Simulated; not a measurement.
# What PBE and r²SCAN cost for B3As4

The system is a crystal of composition B3As4. A run at the r²SCAN level (7 atoms, 6×6×6 k mesh) took 20 s, on 1 thread of an Intel Xeon Platinum 8375C (Ice Lake).

Cell: 7 atoms, space group P3m1, edges of 5.227, 5.227 and 5.551 Å, angles of 90°, 90° and 120°, 18.77 Å³ per atom. Single points with forces and stress, computed with an electronic-structure code. Settings: a 6×6×6 k mesh; no spin polarisation. Each run used 1 thread of an Intel Xeon Platinum 8375C (Ice Lake).

| Method | Basis | Gap (eV) | Pressure (GPa) | Largest force (eV/Å) | Wall time | Notes |
| --- | --- | --- | --- | --- | --- | --- |
| PBE | PAW, 420 eV | none | 0.0 | 0.005 | 2.2 min | also bands on a path, DOS, Bader charges, populations and fields on a grid |
| r²SCAN | PAW, 500 eV | none | −1.8 | 0.169 | 20 s |  |

No ratio is drawn from the two times, since the runs differ in settings.

The r²SCAN run was launched with `dft run input.yaml --threads 1 --pin off --max-ram 2560MiB --backend cpu --events-out ev --progress --plain --runs-dir out`.

Each time is the wall time of a single run on a shared host, where other jobs can slow it. The program was a development build of December 2026, and later builds may differ in speed. Results belong to these settings; their convergence is not shown here.
